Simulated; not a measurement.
NaGa11HO18 at 3 levels of theory: results, times and hardware

The system is a supercell of composition NaGa11HO18 with a charge of −1 per cell. A run at the HSE06 level (31 atoms, 1×1×1 shifted k mesh) needed 13 s, on one NVIDIA H100 GPU and 2 threads of an AMD EPYC 7R13 (Zen 3), building on an earlier run. Every run below took under a minute.

Cell: 31 atoms, edges of 9.250, 5.877 and 6.416 Å, angles of 103.3°, 103.9° and 90°, 10.61 Å³ per atom. Single points with forces, run with an electronic-structure code. Settings: a 1×1×1 shifted k mesh; no spin polarisation. Each run used one NVIDIA H100 GPU and 2 threads of an AMD EPYC 7R13 (Zen 3).

Method  Basis                         Gap (eV)  Largest force (eV/Å)  Wall time  Notes
PBE     PAW (an earlier set), 550 eV  4.20      0.035                 2.0 s
r²SCAN  PAW (an earlier set), 500 eV  4.82      0.369                 2.8 s
HSE06   PAW (an earlier set), 420 eV  6.08      0.570                 13 s       started from an earlier run; also populations and analysis of states

No ratio to PBE is drawn for r²SCAN or HSE06, since the runs differ in settings. At one k point in this cell, the results of HSE06 may be off.

Each time is the wall time of a single run on a host shared with other jobs, which makes it rough. Other jobs may have used the GPU too. The times of the program are those of a development build of December 2026. Gaps lie between the cell's highest filled and lowest empty level on the k mesh. The 1×1×1 mesh is coarse, and a denser one would cost more. Results belong to these settings; their convergence is not shown here.
